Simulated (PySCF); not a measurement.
# What PBE and PBE0 cost for C3H3NO

C3H3NO (SMILES CC#N.[C-]#[O+]) has 8 atoms, and is taken here as neutral and with spin multiplicity 1. An NMR calculation at the PBE0/pcSseg-1 level (100 basis functions) needed 15 s in PySCF, on 1 thread of an Arm Neoverse N1. Every run below took under a minute.

Neighbour distances: C–O 1.13 Å, C–N 1.16 Å, C–C 1.45 Å, C–H 1.10 Å. No bond of normal length joins C2H3N and CO, which come within 3.26 Å. NMR calculations, computed with PySCF 2.14.0 (with in-house routines). Settings: density fitting. Each run used 1 thread of an Arm Neoverse N1.
- PBE (def2-TZVP, 173 functions; continuum solvent, methanol): 21 s; mean C shielding 78.6 ppm, mean H shielding 29.58 ppm, HOMO–LUMO gap 6.31 eV
- CAM-B3LYP (cc-pVDZ, 85 functions; also field gradients): 16 s; mean C shielding 96.4 ppm, mean H shielding 29.94 ppm, HOMO–LUMO gap 11.58 eV
- PBE0 (pcSseg-1, 100 functions; also field gradients): 15 s; mean C shielding 76.2 ppm, mean H shielding 29.63 ppm, HOMO–LUMO gap 8.84 eV

No ratio to PBE/def2-TZVP is drawn for CAM-B3LYP/cc-pVDZ or PBE0/pcSseg-1, since the runs differ in settings.

Times are wall-clock times, each measured once on a shared host, where other jobs can slow it. The results hold for the settings shown, and need not be converged.
